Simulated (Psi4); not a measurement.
# BPH3Cl at 3 levels of theory: results, times and hardware

BPH3Cl has 6 atoms, and is taken here with a charge of +1 and with spin multiplicity 2. A run at the HSE06/def2-SVPD level (95 basis functions) took 34 s in Psi4, on 1 thread of an Intel Xeon 6975P-C (Granite Rapids). Every run below took under a minute.

Neighbour distances: B–Cl 1.70 Å, B–P 1.88 Å, P–H 1.38 Å, B–H 1.17 Å. Single points, computed with Psi4 1.11. Settings: unrestricted. Hardware for each run: 1 thread of an Intel Xeon 6975P-C (Granite Rapids).
- HF (3-21G, 41 functions; also forces): 1.3 s; energy −822.24040 hartree
- B3LYP (6-31G*, 59 functions; Cartesian functions; also forces): 12 s; energy −827.87196 hartree
- HSE06 (def2-SVPD, 95 functions): 34 s; energy −827.32733 hartree

No ratio to HF/3-21G is drawn for B3LYP/6-31G* or HSE06/def2-SVPD, since the runs differ in settings.

The HSE06/def2-SVPD run was launched with `python calc.py`.

Times are wall-clock times, each measured once on a host shared with other jobs, which makes it rough. Results belong to these settings; their convergence is not shown here.
